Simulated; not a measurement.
BaSe2: results and run times by method

BaSe2 has 3 atoms, and is taken here as neutral and with spin multiplicity 1. A run at the CCSD(T)/def2-TZVPP level (136 basis functions) took 8.5 s, on 4 threads of an Arm Neoverse V2, building on an earlier run. Every run below took under ten seconds.

Neighbour distances: Ba–Se 2.85 Å, Se–Se 2.40 Å. Single points, run with an electronic-structure code. Settings: no search from other starts; core potential; started from an earlier run. Each run used 4 threads of an Arm Neoverse V2.

Method        Basis                       Energy (hartree)  Correlation energy (hartree)  HOMO–LUMO gap (eV)  Dipole (D)  Wall time  Notes
PBE-D4        def2-TZVP (136 functions)   −4828.00925       –                             1.19                10.98       1.9 s      also forces
revPBE-D4     def2-TZVP (136 functions)   −4828.35891       –                             1.15                –           1.8 s
r²SCAN-D4     def2-TZVP (136 functions)   −4828.69351       –                             1.80                –           3.4 s
CAM-B3LYP-D4  def2-TZVP (136 functions)   −4828.90859       –                             4.03                –           3.1 s
HSE06-D4      def2-TZVP (136 functions)   −4828.14469       –                             1.85                –           2.7 s
PBE0-D4       def2-TZVP (136 functions)   −4828.13897       –                             2.53                –           2.1 s
PBE-QIDH      def2-TZVP (136 functions)   −4827.42538       –                             –                   –           4.0 s      18 frozen orbitals
MP2           def2-TZVP (136 functions)   −4825.60357       −0.69968                      –                   –           1.2 s      18 frozen orbitals
RPA@PBE       def2-TZVP (136 functions)   −4825.90782       −1.05073                      –                   –           2.7 s      18 frozen orbitals
CCSD(T)       def2-TZVPP (136 functions)  −4825.64594       −0.74205                      –                   –           8.5 s      18 frozen orbitals

No ratio to PBE-D4/def2-TZVP is drawn for the higher levels, since the runs differ in settings.

The CCSD(T)/def2-TZVPP run was launched with:
    dft run in.yaml --threads 4 --pin off --events-out ev --progress --plain --max-ram 3916MiB

Times are wall-clock times, each measured once on a host shared with other jobs, which makes it rough. The times of the program are those of a development build of December 2026. The results hold for the settings shown, and need not be converged.
